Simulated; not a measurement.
# CH5GeNZn: results and run times by method

CH5GeNZn has 9 atoms, and is taken here as neutral and with spin multiplicity 1. A run at the CCSD(T)/def2-SVP level (116 basis functions) needed 16 s, on 2 threads of an Intel Xeon 6975P-C (Granite Rapids). Every run below took under a minute.

Neighbour distances include: Ge–N 1.83 Å, Ge–C 1.98 Å, Zn–C 1.94 Å, Zn–H 1.54 Å. Single points, run with an electronic-structure code. Hardware for each run: 2 threads of an Intel Xeon 6975P-C (Granite Rapids).

| Method | Basis | Energy (hartree) | Correlation energy (hartree) | Wall time | Notes |
| --- | --- | --- | --- | --- | --- |
| MP2 | def2-TZVPP (244 functions) | −3949.89604 | −1.47899 | 6.9 s | 16 frozen orbitals |
| CCSD(T) | def2-SVP (116 functions) | −3948.73327 | −0.93808 | 16 s | 16 frozen orbitals |

No ratio is drawn from the two times, since the runs differ in settings.

Another geometry was used too. Neighbour distances include: Ge–N 1.83 Å, Ge–C 1.99 Å, Zn–C 2.00 Å, Zn–H 1.54 Å. Single point, computed with an electronic-structure code. Settings: def2-SVP (116 functions); no search from other starts. r²SCAN-D4 took 1.3 s on 2 threads of an Intel Xeon 6975P-C (Granite Rapids). Result: energy −3951.58455 hartree, HOMO–LUMO gap 3.18 eV.

The CCSD(T)/def2-SVP run was launched with `dft run input.yaml --threads 2 --pin off --max-ram 4350MiB --events-out events.jsonl --progress --plain --runs-dir runs`.

Times are wall-clock times, each measured once on a shared host, where other jobs can slow it. The program was a development build of December 2026, and later builds may differ in speed. Unless noted, its times include a search for a lower state from other starts. The results hold for the settings shown, and need not be converged.
